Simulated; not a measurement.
How long does CCSD(T) take for CH5FOSSi?

CH5FOSSi (SMILES OC(S)[SiH2]F) has 10 atoms, and is taken here as neutral and with spin multiplicity 1. A run at the CCSD(T)/def2-TZVPP level (247 basis functions) needed 2.5 min, on 4 threads of an Arm Neoverse V1.

Neighbour distances include: Si–F 1.60 Å, C–S 1.82 Å, Si–C 1.89 Å, C–O 1.40 Å. Single points, run with an electronic-structure code. Each run used 4 threads of an Arm Neoverse V1.

Method     Basis                       Energy (hartree)  Correlation energy (hartree)  HOMO–LUMO gap (eV)  Dipole (D)  Wall time  Notes
PBE-D4     def2-TZVPP (247 functions)  −903.49221        –                             5.16                1.49        2.5 s      also forces
r²SCAN-D4  def2-TZVPP (247 functions)  −903.88260        –                             5.81                1.51        4.8 s      also forces
B3LYP-D4   def2-TZVPP (247 functions)  −904.09088        –                             6.85                1.58        4.6 s      also forces
PBE0-D4    def2-TZVPP (247 functions)  −903.55727        –                             7.32                –           3.1 s
ωB97X-V    def2-TZVPP (247 functions)  −903.86030        –                             11.74               –           8.0 s
B2PLYP     def2-TZVPP (247 functions)  −903.65096        –                             –                   –           5.5 s      13 frozen orbitals
MP2        def2-QZVPP (461 functions)  −902.78880        −1.04181                      –                   –           20 s       13 frozen orbitals
CCSD(T)    def2-TZVPP (247 functions)  −902.75543        −1.03931                      –                   –           2.5 min    13 frozen orbitals

On like hardware and at like settings, r²SCAN-D4/def2-TZVPP took about 1.9 times as long as PBE-D4/def2-TZVPP, and B3LYP-D4/def2-TZVPP about 1.9 times. No ratio to PBE-D4/def2-TZVPP is drawn for the other higher levels, since the runs differ in settings.

The CCSD(T)/def2-TZVPP run was launched with:
    dft run in.yaml --threads 4 --pin off --events-out ev --progress --plain --max-ram 10444MiB

Times are wall-clock times, each measured once on a shared host, where other jobs can slow it. The times of the program are those of a development build of December 2026. Unless noted, its times include a search for a lower state from other starts. The results hold for the settings shown, and need not be converged.
